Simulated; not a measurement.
# Pd2O2: results and run times by method

Pd2O2 has 4 atoms, and is taken here with a charge of +1 and with spin multiplicity 2. A run at the PBE0-D4/def2-TZVP level (142 basis functions) needed 4.8 s, on 4 threads of an Intel Xeon 6975P-C (Granite Rapids), building on an earlier run. Every run below took under ten seconds.

Neighbour distances: Pd–Pd 2.34 Å, Pd–O 1.95 Å. Single points, run with an electronic-structure code. Settings: def2-TZVP (142 functions); unrestricted; no search from other starts; core potential; started from an earlier run. Each run used 4 threads of an Intel Xeon 6975P-C (Granite Rapids).

| Method | Energy (hartree) | Wall time |
| --- | --- | --- |
| PBE-D4 | −405.82627 | 3.0 s |
| r²SCAN-D4 | −405.93143 | 4.3 s |
| PBE0-D4 | −405.68735 | 4.8 s |

No ratio to PBE-D4 is drawn for r²SCAN-D4 or PBE0-D4, because of a start from an earlier run. ⟨S²⟩ of the unrestricted determinant reaches 1.62, against 0.75 for a pure spin state.

The PBE0-D4 run was launched with `dft run in.yaml --threads 4 --pin off --events-out ev --progress --plain --max-ram 3916MiB`.

Times are wall-clock times, each measured once on a shared host, where other jobs can slow it. The times of the program are those of a development build of December 2026. The results hold for the settings shown, and need not be converged.
